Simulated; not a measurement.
# In5 at 6 levels of theory: results, times and hardware

In5 has 5 atoms, and is taken here as neutral and with spin multiplicity 4, which need not be its ground state. A run at the CCSD(T)/def2-SVP level (130 basis functions) finished in 2.8 min, on 4 threads of an Arm Neoverse V2, building on an earlier run. Every run below took under five minutes.

Neighbour distances: In–In 2.93 to 3.15 Å. Single points, run with an electronic-structure code. Settings: unrestricted; no search from other starts; core potential; started from an earlier run. Each run used 4 threads of an Arm Neoverse V2.
- LDA (def2-TZVP, 250 functions): 4.5 s; energy −949.24918 hartree
- PBE-D4 (def2-TZVP, 250 functions): 11 s; energy −950.83371 hartree
- r²SCAN-D4 (def2-TZVP, 250 functions): 44 s; energy −951.14769 hartree
- PBE0-D4 (def2-TZVP, 250 functions): 76 s; energy −950.80260 hartree
- MP2 (def2-TZVP, 250 functions; 20 frozen orbitals): 29 s; energy −947.52251 hartree, correlation energy −1.38522 hartree
- CCSD(T) (def2-SVP, 130 functions; 20 frozen orbitals): 2.8 min; energy −946.56247 hartree, correlation energy −0.44718 hartree

No ratio to PBE-D4/def2-TZVP is drawn for the higher levels, because of different settings or a start from an earlier run. ⟨S²⟩ of the unrestricted determinant reaches 4.45, against 3.75 for a pure spin state. The T1 diagnostic reaches 0.048, so coupled cluster is less dependable here than usual.

The CCSD(T)/def2-SVP run was launched with `dft run in.yaml --threads 4 --pin off --events-out ev --progress --plain --max-ram 4787MiB`.

Each time is the wall time of a single run on a shared host, where other jobs can slow it. The times of the program are those of a development build of December 2026. The results hold for the settings shown, and need not be converged.
